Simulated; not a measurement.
# Timings for NaAsH3: PBE, CCSD(T) and more

NaAsH3 has 5 atoms, and is taken here with a charge of +1 and with spin multiplicity 1. A run at the CCSD(T)/def2-TZVPPD level (140 basis functions) finished in 12 s, on 2 threads of an Intel Xeon Platinum 8488C (Sapphire Rapids). Every run below took under a minute.

Neighbour distances: Na–As 2.93 Å, As–H 1.51 Å. Single points, run with an electronic-structure code. Each one ran with 2 threads of an Intel Xeon Platinum 8488C (Sapphire Rapids).

| Method | Basis | Energy (hartree) | Correlation energy (hartree) | HOMO–LUMO gap (eV) | Wall time | Notes |
| --- | --- | --- | --- | --- | --- | --- |
| BLYP-D4 | def2-TZVPPD (140 functions) | −2399.81397 | – | – | 1.2 s |  |
| PBE-D4 | def2-TZVPPD (140 functions) | −2399.30934 | – | – | 1.1 s |  |
| B97M-V | def2-TZVPPD (140 functions) | −2399.32027 | – | – | 4.0 s |  |
| r²SCAN-D4 | def2-TZVPPD (140 functions) | −2399.73087 | – | – | 1.8 s |  |
| B3LYP-D4 | def2-TZVPPD (140 functions) | −2399.83230 | – | – | 1.5 s |  |
| HSE06-D4 | def2-TZVPPD (140 functions) | −2399.39121 | – | – | 1.6 s |  |
| PBE0-D4 | def2-TZVPPD (140 functions) | −2399.39507 | – | 7.06 | 1.4 s |  |
| B2PLYP | def2-TZVPPD (140 functions) | −2399.32555 | – | – | 2.5 s | 10 frozen orbitals |
| MP2 | def2-QZVPPD (252 functions) | −2398.43270 | −0.75333 | – | 5.5 s | 10 frozen orbitals |
| CCSD(T) | def2-TZVPPD (140 functions) | −2398.10932 | −0.48184 | – | 12 s | 10 frozen orbitals |

On like hardware and at like settings, PBE0-D4/def2-TZVPPD took about 1.3 times as long as PBE-D4/def2-TZVPPD, B2PLYP/def2-TZVPPD about 2.3 times and CCSD(T)/def2-TZVPPD about 10 times. No ratio to PBE-D4/def2-TZVPPD is drawn for MP2/def2-QZVPPD, since the runs differ in settings.

The CCSD(T)/def2-TZVPPD run was launched with `dft run in.yaml --threads 2 --pin off --events-out ev --progress --plain --max-ram 5222MiB`.

Each time is the wall time of a single run on a shared host, where other jobs can slow it. The program was a development build of December 2026, and later builds may differ in speed. Unless noted, its times include a search for a lower state from other starts. Results belong to these settings; their convergence is not shown here.
